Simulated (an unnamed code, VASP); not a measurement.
# What HSE06 cost for Ga5Al11As16

The system is a periodic cell of composition Ga5Al11As16. A run at the HSE06 level (96 atoms, 1×1×1 k mesh) needed 90 s in the unnamed code, on one NVIDIA GB300 GPU and 8 threads of an Arm Neoverse V2.

Cell: 96 atoms, space group P1, edges of 11.982, 13.863 and 13.164 Å, angles of 90°, 22.78 Å³ per atom. Single point with forces, populations and analysis of states, run with the unnamed code. Settings: plane waves to 420 eV with PAW; a 1×1×1 k mesh; no spin polarisation. HSE06 took 90 s on one NVIDIA GB300 GPU and 8 threads of an Arm Neoverse V2. Result: gap 2.08 eV, largest force 0.105 eV/Å.

The cell is the same as above. Single point with forces, stress and fields on a grid, run with VASP 6.6.1. Settings: plane waves to 500 eV with PAW (Al, As, Ga_d); a 1×1×1 shifted k mesh; no spin polarisation; symmetry off. PBEsol result: gap 1.67 eV, pressure 0.3 GPa, largest force 0.023 eV/Å.

A busy host probably lengthened the run of PBEsol.

The HSE06 run was launched with `dft run in.yaml --threads 8 --pin off --max-ram 118750MiB --runs-dir r --events-out ev --progress --plain --backend cuda --devices 0,`.

Each time is the wall time of a single run on a shared host, where other jobs can slow it. Other jobs may have used the GPU too. The unnamed code was a development build of December 2026, and later builds may differ in speed. Gaps are read on the k mesh, which can miss the band edges. Results belong to these settings; their convergence is not shown here.
